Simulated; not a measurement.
The cost of calculations on CHAlBCu

CHAlBCu has 5 atoms, and is taken here as neutral and with spin multiplicity 1. A run at the r²SCAN-D4/def2-SVP level (82 basis functions) took 7.2 s, on 1 thread of an AMD EPYC (Zen 3). Every run below took under a minute.

Neighbour distances include: Cu–Al 2.47 Å, Cu–C 1.99 Å, Cu–B 2.16 Å, Al–C 1.92 Å. Single points, run with an electronic-structure code. Each one ran with 1 thread of an AMD EPYC (Zen 3).

Method     Basis                    Energy (hartree)  Wall time  Notes
r²SCAN-D4  def2-SVP (82 functions)  −1945.99044       7.2 s      no search from other starts
HF         STO-3G (38 functions)    −1921.56280       11 s

No ratio is drawn from the two times, since the runs differ in settings. A busy host probably lengthened the run of HF/STO-3G.

The r²SCAN-D4/def2-SVP run was launched with:
    dft run input.yaml --threads 1 --pin off --max-ram 2610MiB --events-out events.jsonl --progress --plain --runs-dir runs

Times are wall-clock times, each measured once on a host shared with other jobs, which makes it rough. The times of the program are those of a development build of December 2026. Unless noted, its times include a search for a lower state from other starts. The results hold for the settings shown, and need not be converged.
